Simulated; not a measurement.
# C4H12OSi at 2 levels of theory: results, times and hardware

C4H12OSi (SMILES CCC(C)O[SiH3]) has 18 atoms, and is taken here as neutral and with spin multiplicity 1. A run at the r²SCAN-D4/def2-SVP level (148 basis functions) needed 2.0 s, on 4 threads of an Arm Neoverse V1. Every run below took under ten seconds.

Neighbour distances include: Si–O 1.61 Å, C–O 1.40 Å, C–C 1.52 to 1.53 Å, Si–H 1.45 to 1.47 Å. Single points, computed with an electronic-structure code. Hardware for each run: 4 threads of an Arm Neoverse V1.

| Method | Basis | Energy (hartree) | Wall time | Notes |
| --- | --- | --- | --- | --- |
| r²SCAN-D4 | def2-SVP (148 functions) | −523.95407 | 2.0 s | no search from other starts |
| HF | STO-3G (46 functions) | −516.08409 | 0.18 s |  |

No ratio is drawn from the two times, since the runs differ in settings.

The r²SCAN-D4/def2-SVP run was launched with `dft run input.yaml --threads 4 --pin off --max-ram 7830MiB --events-out events.jsonl --progress --plain --runs-dir runs`.

Times are wall-clock times, each measured once on a shared host, where other jobs can slow it. The times of the program are those of a development build of December 2026. Unless noted, its times include a search for a lower state from other starts. The results hold for the settings shown, and need not be converged.
